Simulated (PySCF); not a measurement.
# Timings for CH9FSi2: PBE, CCSD(T) and more

CH9FSi2 has 13 atoms, and is taken here as neutral and with spin multiplicity 1. A run at the CCSD(T)/def2-TZVP level (190 basis functions) needed 4.3 min in PySCF, on 2 threads of an Intel Xeon 6975P-C (Granite Rapids). Every run below took under five minutes.

Neighbour distances: Si–F 1.99 Å, Si–C 1.91 to 2.10 Å, Si–H 1.48 to 1.50 Å, C–H 1.09 to 1.30 Å. The geometry comes from a search for a transition state. Single points, run with PySCF 2.14.0. Settings: density fitting. Hardware for each run: 2 threads of an Intel Xeon 6975P-C (Granite Rapids).

| Method | Basis | Energy (hartree) | Correlation energy (hartree) | HOMO–LUMO gap (eV) | Dipole (D) | Wall time | Notes |
| --- | --- | --- | --- | --- | --- | --- | --- |
| PBE-D4 | def2-TZVPP (272 functions) | −721.91280 | – | 5.57 | 2.56 | 16 s |  |
| SVWN5 | def2-TZVPP (272 functions) | −718.99025 | – | 5.40 | 2.60 | 11 s |  |
| r²SCAN-D4 | def2-TZVPP (272 functions) | −722.24980 | – | 6.24 | 2.64 | 27 s |  |
| B3LYP-D4 | def2-TZVPP (272 functions) | −722.43712 | – | 7.37 | 2.65 | 12 s |  |
| PBE0-D4 | def2-TZVPP (272 functions) | −721.97942 | – | 7.73 | 2.67 | 12 s |  |
| ωB97M-V | def2-TZVPP (272 functions) | −722.25244 | – | 11.67 | 2.65 | 70 s |  |
| B2PLYP | def2-TZVPP (272 functions) | −722.02405 | – | – | – | 13 s | 12 frozen orbitals |
| MP2 | def2-TZVPP (272 functions) | −721.15074 | −0.74090 | – | – | 3.3 s | 12 frozen orbitals |
| CCSD(T) | def2-TZVP (190 functions) | −721.20063 | −0.79387 | – | – | 4.3 min | 12 frozen orbitals |

At the same numerical settings on the same kind of machine, ωB97M-V/def2-TZVPP took about 4.5 times as long as PBE-D4/def2-TZVPP, B2PLYP/def2-TZVPP about 0.81 times and MP2/def2-TZVPP about 0.21 times. A ratio under one can come from fewer iterations or a quieter host. No ratio to PBE-D4/def2-TZVPP is drawn for CCSD(T)/def2-TZVP, since the runs differ in settings.

The CCSD(T)/def2-TZVP run was launched with `python input.py`.

Each time is the wall time of a single run on a host shared with other jobs, which makes it rough. The results hold for the settings shown, and need not be converged.
